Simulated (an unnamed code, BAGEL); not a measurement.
# C6H12: results and run times by method

C6H12 (SMILES C=C(CC)CC) has 18 atoms, and is taken here as neutral and with spin multiplicity 3, which need not be its ground state. A run at the B3LYP-D4/def2-TZVP level (258 basis functions) needed 15 s in the unnamed code, on 4 threads of an Arm Neoverse N1. Every run below took under a minute.

Neighbour distances: C–C 1.33 to 1.52 Å, C–H 1.08 to 1.10 Å. Single point with forces, run with the unnamed code. Settings: def2-TZVP (258 functions); unrestricted. B3LYP-D4 took 15 s on 4 threads of an Arm Neoverse N1. Result: energy −235.80026 hartree, dipole 0.30 D.

Neighbour distances: C–C 1.33 to 1.52 Å, C–H 1.08 to 1.10 Å. Single point, run with BAGEL 1.2.2. Settings: 6-31G* (108 functions); unrestricted; density fitting with qzvpp-jkfit. HF took 4.5 s on 1 thread of an Intel Xeon at 2.3 GHz. Result: energy −234.04448 hartree, dipole 0.06 D.

The B3LYP-D4/def2-TZVP run was launched with `dft run input.yaml --threads 4 --pin off --max-ram 11264MiB --backend cpu --events-out ev --progress --plain --runs-dir out`.

Each time is the wall time of a single run on a shared host, where other jobs can slow it. The unnamed code was a development build of December 2026, and later builds may differ in speed. Unless noted, its times include a search for a lower state from other starts. Results belong to these settings; their convergence is not shown here.
